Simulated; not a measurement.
# How long does PBE0 take for C2H5FIn?

C2H5FIn has 9 atoms, and is taken here with a charge of −1 and with spin multiplicity 1. A run at the PBE0/def2-TZVPD level (215 basis functions) needed 2.4 s, on 2 threads of an Arm Neoverse V2. Every run below took under ten seconds.

Neighbour distances: In–F 2.00 Å, In–C 2.31 Å, C–C 1.51 Å, C–H 1.10 to 1.11 Å. Single point, run with an electronic-structure code. Settings: def2-TZVPD (215 functions); no search from other starts; core potential. PBE0 took 2.4 s on 2 threads of an Arm Neoverse V2. Result: energy −369.14398 hartree.

Another geometry was used too. Neighbour distances: In–F 1.99 Å, In–C 2.29 Å, C–C 1.51 Å, C–H 1.09 to 1.10 Å. Single point, run with an electronic-structure code. Settings: def2-TZVP (173 functions); core potential. LC-ωPBE took 3.0 s on 4 threads of an Intel Xeon at 2.8 GHz. Result: energy −369.25560 hartree.

The PBE0/def2-TZVPD run was launched with `dft run input.yaml --threads 2 --pin off --max-ram 4350MiB --events-out events.jsonl --progress --plain --runs-dir runs`.

Times are wall-clock times, each measured once on a shared host, where other jobs can slow it. The program was a development build of December 2026, and later builds may differ in speed. Unless noted, its times include a search for a lower state from other starts. The results hold for the settings shown, and need not be converged.
